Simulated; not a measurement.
What PBE and r²SCAN cost for Li2Ti4O9

The system is a periodic cell of composition Li2Ti4O9. A run at the r²SCAN level (30 atoms, 5×5×2 k mesh) finished in 91 s, on 1 thread of an Arm Neoverse V2. Every run below took under five minutes.

Cell: 30 atoms, space group P-3c1, edges of 5.022, 5.022 and 13.818 Å, angles of 90°, 90° and 120°, 10.06 Å³ per atom. Single points with forces, stress, populations, fields on a grid and field gradients, run with an electronic-structure code. Settings: a 5×5×2 k mesh; no spin polarisation. Hardware for each run: 1 thread of an Arm Neoverse V2.

Method  Basis        Gap (eV)  Pressure (GPa)  Largest force (eV/Å)  Wall time
PBE     PAW, 420 eV  3.04      3.7             0.116                 46 s
r²SCAN  PAW, 500 eV  3.41      −1.0            0.138                 91 s

No ratio is drawn from the two times, since the runs differ in settings.

The r²SCAN run was launched with:
    dft run input.yaml --threads 1 --pin off --max-ram 2560MiB --backend cpu --events-out ev --progress --plain --runs-dir out

Times are wall-clock times, each measured once on a shared host, where other jobs can slow it. The program was a development build of December 2026, and later builds may differ in speed. Gaps are read on the k mesh, which can miss the band edges. The results hold for the settings shown, and need not be converged.
